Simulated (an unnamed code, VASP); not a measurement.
# C19HO: results and run times by method

The system is a slab of composition C19HO. A relaxation of the atoms at the r²SCAN level (21 atoms, 2×2×1 k mesh) finished in 6.6 min in the unnamed code, on 4 threads of an Intel Xeon 6975P-C (Granite Rapids).

Starting cell: 21 atoms, edges of 7.398, 7.398 and 11.000 Å, angles of 90°, 90° and 120°. Relaxation of the atoms, computed with the unnamed code. Further output: fields on a grid. Settings: plane waves to 500 eV with PAW; a 2×2×1 k mesh; spin-polarised. r²SCAN took 6.6 min on 4 threads of an Intel Xeon 6975P-C (Granite Rapids). Result: no gap.

Another structure of this composition, at the start: 21 atoms, edges of 7.398, 7.398 and 13.000 Å, angles of 90°, 90° and 120°. Relaxation of the atoms, run with VASP 6.6.1. Further output: populations. Settings: plane waves to 520 eV with PAW (C, H, O); a 2×2×1 k mesh; spin-polarised; PBE. Result: no gap.

A busy host probably lengthened the run of PBE.

The r²SCAN run was launched with `dft run input.yaml --threads 4 --pin off --max-ram 10240MiB --backend cpu --events-out ev --progress --plain --runs-dir out`.

Times are wall-clock times, each measured once on a host shared with other jobs, which makes it rough. The unnamed code was a development build of December 2026, and later builds may differ in speed. The 2×2×1 mesh is coarse, and a denser one would cost more. Some runs may not have reached the lowest state. The results hold for the settings shown, and need not be converged.
